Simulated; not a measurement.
# What HF and r²SCAN cost for GeP3H5

GeP3H5 has 9 atoms, and is taken here as neutral and with spin multiplicity 1. A run at the r²SCAN-D4/def2-SVP level (111 basis functions) finished in 3.9 s, on 2 threads of an AMD EPYC 7R43 (Zen 3).

Neighbour distances: Ge–P 2.37 to 2.68 Å, P–P 2.20 to 2.21 Å, P–H 1.40 to 1.43 Å. No bond of normal length joins GeP3H3, H and H, which come within 0.79 Å. Single points, computed with an electronic-structure code. Hardware for each run: 2 threads of an AMD EPYC 7R43 (Zen 3).

| Method | Basis | Energy (hartree) | HOMO–LUMO gap (eV) | Wall time | Notes |
| --- | --- | --- | --- | --- | --- |
| r²SCAN-D4 | def2-SVP (111 functions) | −3103.38171 | 2.64 | 3.9 s | no search from other starts |
| HF | STO-3G (50 functions) | −3065.31547 | – | 0.51 s |  |

No ratio is drawn from the two times, since the runs differ in settings.

The r²SCAN-D4/def2-SVP run was launched with `dft run input.yaml --threads 2 --pin off --max-ram 4350MiB --events-out events.jsonl --progress --plain --runs-dir runs`.

Times are wall-clock times, each measured once on a host shared with other jobs, which makes it rough. The times of the program are those of a development build of December 2026. Unless noted, its times include a search for a lower state from other starts. The results hold for the settings shown, and need not be converged.
